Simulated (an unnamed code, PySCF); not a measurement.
# C8H10: results and run times by method

C8H10 (SMILES C#CC1CC(C=C)C1) has 18 atoms, and is taken here as neutral and with spin multiplicity 1. A run at the CCSD(T)/def2-SVP level (162 basis functions) needed 47 s in the unnamed code, on 2 threads of an AMD EPYC 9R45 (Zen 5).

Neighbour distances: C–C 1.21 to 1.56 Å, C–H 1.07 to 1.10 Å. Single points, computed with the unnamed code. Each one ran with 2 threads of an AMD EPYC 9R45 (Zen 5).
- MP2 (def2-TZVPP, 388 functions; 8 frozen orbitals): 13 s; energy −310.05495 hartree, correlation energy −1.29490 hartree
- CCSD(T) (def2-SVP, 162 functions; 8 frozen orbitals): 47 s; energy −309.60915 hartree, correlation energy −1.18590 hartree

No cost ratio is given, since the runs differ in settings.

Another geometry was used too. Neighbour distances: C–C 1.20 to 1.55 Å, C–H 1.05 to 1.09 Å. TDDFT calculation with polarisability and fields on a grid, run with PySCF 2.14.0 (with in-house routines). Settings: def2-SVPD (240 functions); density fitting; PBE0 (6 singlets and 2 triplets). Result: lowest singlet excitation 6.51 eV, HOMO–LUMO gap 7.61 eV.

Another geometry was used too. Neighbour distances: C–C 1.20 to 1.54 Å, C–H 1.05 to 1.09 Å. Single point, run with the unnamed code. Settings: def2-SVP (162 functions); no search from other starts. r²SCAN-D4 took 2.0 s on 2 threads of an AMD EPYC 9R45 (Zen 5). Result: energy −310.32256 hartree, HOMO–LUMO gap 5.95 eV.

The CCSD(T)/def2-SVP run was launched with `dft run input.yaml --threads 2 --pin off --max-ram 5220MiB --events-out events.jsonl --progress --plain --runs-dir runs`.

Times are wall-clock times, each measured once on a shared host, where other jobs can slow it. The unnamed code was a development build of December 2026, and later builds may differ in speed. Unless noted, its times include a search for a lower state from other starts. Results belong to these settings; their convergence is not shown here.
